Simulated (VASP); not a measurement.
How long does PBE0 take for CdCl?

The system is a crystal of composition CdCl. A run at the PBE0 level (2 atoms, 3×3×3 k mesh) needed 70 s in VASP, with 1 MPI rank on an Intel Xeon Platinum 8488C (Sapphire Rapids). Every run below took under five minutes.

Cell: 2 atoms, space group Fm-3m, edges of 4.195 Å, angles of 60°, 26.10 Å³ per atom. Single points, run with VASP 6.6.1. Settings: no spin polarisation.

Method  Basis                 k mesh    Gap (eV)  Pressure (GPa)  Wall time  Hardware                                                 Notes
PBE     PAW (Cd, Cl), 500 eV  10×10×10  none      1.3             22 s       1 MPI rank, AMD EPYC (Zen 5)
PBE0    PAW (Cd, Cl), 520 eV  3×3×3     none      0.3             70 s       1 MPI rank, Intel Xeon Platinum 8488C (Sapphire Rapids)  also fields on a grid

No cost ratio is given, since the runs differ in hardware and settings. The time of PBE0 includes a first step with PBE, which took 3.6 s.

Each step of the PBE0 run was launched with:
    mpirun -np 1 vasp_std > vasp.out

Times are wall-clock times, each measured once on a host shared with other jobs, which makes it rough. The 3×3×3 mesh is coarse, and a denser one would cost more. The results hold for the settings shown, and need not be converged.
